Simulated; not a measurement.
# What LDA and r²SCAN cost for Cu34P

The system is a supercell of composition Cu34P. A run at the r²SCAN level (35 atoms, 3×3×2 k mesh) needed 7.3 s, on one NVIDIA H100 GPU and 2 threads of an AMD EPYC 7R13 (Zen 3). Every run below took under ten seconds.

Cell: 35 atoms, edges of 7.701, 7.701 and 10.268 Å, angles of 60°, 12.30 Å³ per atom. Single points with forces, run with an electronic-structure code. Settings: a 3×3×2 k mesh; no spin polarisation. Hardware for each run: one NVIDIA H100 GPU and 2 threads of an AMD EPYC 7R13 (Zen 3).

| Method | Basis | Gap (eV) | Largest force (eV/Å) | Wall time |
| --- | --- | --- | --- | --- |
| LDA | PAW (an earlier set), 420 eV | none | 0.147 | 9.3 s |
| PBEsol | PAW (an earlier set), 420 eV | none | 0.078 | 4.4 s |
| r²SCAN | PAW (an earlier set), 500 eV | none | 0.112 | 7.3 s |

No ratio to LDA is drawn for r²SCAN, since the runs differ in settings.

Each time is the wall time of a single run on a shared host, where other jobs can slow it. Other jobs may have used the GPU too. The program was a development build of December 2026, and later builds may differ in speed. Results belong to these settings; their convergence is not shown here.
